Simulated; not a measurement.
# CH4LiNSi: results and run times by method

CH4LiNSi has 8 atoms, and is taken here as neutral and with spin multiplicity 1. A run at the CCSD(T)/def2-TZVPP level (179 basis functions) took 34 s, on 2 threads of an Arm Neoverse V1.

Neighbour distances include: Si–N 1.80 Å, Li–Si 2.45 Å, C–N 1.31 Å, Si–H 1.52 Å. Single points, computed with an electronic-structure code. Settings: def2-TZVPP (179 functions). Each one ran with 2 threads of an Arm Neoverse V1.

| Method | Energy (hartree) | Correlation energy (hartree) | HOMO–LUMO gap (eV) | Wall time | Notes |
| --- | --- | --- | --- | --- | --- |
| PBE-D4 | −391.97602 | – | – | 2.4 s |  |
| r²SCAN-D4 | −392.16980 | – | – | 4.2 s |  |
| B3LYP-D4 | −392.29824 | – | – | 2.8 s |  |
| PBE0-D4 | −392.00312 | – | 2.18 | 2.7 s |  |
| ωB97M-V | −392.17275 | – | – | 9.0 s |  |
| CCSD(T) | −391.59268 | −0.61396 | – | 34 s | 7 frozen orbitals |

With matching settings and hardware, r²SCAN-D4 took about 1.8 times as long as PBE-D4, ωB97M-V about 3.8 times and CCSD(T) about 14 times.

The CCSD(T) run was launched with `dft run in.yaml --threads 2 --pin off --events-out ev --progress --plain --max-ram 4352MiB`.

Each time is the wall time of a single run on a host shared with other jobs, which makes it rough. The times of the program are those of a development build of December 2026. Unless noted, its times include a search for a lower state from other starts. Results belong to these settings; their convergence is not shown here.
